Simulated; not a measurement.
# Timings for Y3ScO6: PBEsol and r²SCAN

The system is a periodic cell of composition Y3ScO6. A run at the r²SCAN level (80 atoms, 1×1×1 shifted k mesh) needed 8.3 s, on one NVIDIA H100 GPU and 4 threads of an AMD EPYC 7R13 (Zen 3). Every run below took under a minute.

Cell: 80 atoms, space group P1, edges of 10.358 Å, angles of 90°, 13.89 Å³ per atom. Single point with forces, populations and analysis of states, run with an electronic-structure code. Settings: plane waves to 500 eV with PAW; a 1×1×1 shifted k mesh; no spin polarisation; symmetry off. r²SCAN took 8.3 s on one NVIDIA H100 GPU and 4 threads of an AMD EPYC 7R13 (Zen 3). Result: gap 5.01 eV, largest force 0.096 eV/Å.

Starting cell: 80 atoms, space group P1, edges of 10.355 Å, angles of 90°, 13.88 Å³ per atom. Relaxation of the atoms and part of the cell, run with an electronic-structure code. Further output: populations. Settings: plane waves to 420 eV with PAW; a 1×1×1 shifted k mesh; no spin polarisation; symmetry off. PBEsol took 12 s on one NVIDIA H100 GPU and 4 threads of an AMD EPYC 7R13 (Zen 3). Result: relaxed volume 13.89 Å³/atom, gap 4.44 eV.

The r²SCAN run was launched with `dft run in.yaml --threads 4 --pin off --max-ram 42750MiB --runs-dir r --events-out ev --progress --plain --backend cuda --devices 0, --max-vram 37GiB`.

Times are wall-clock times, each measured once on a host shared with other jobs, which makes it rough. Other jobs may have used the GPU too. The times of the program are those of a development build of December 2026. Gaps are read on the k mesh, which can miss the band edges. The results hold for the settings shown, and need not be converged.
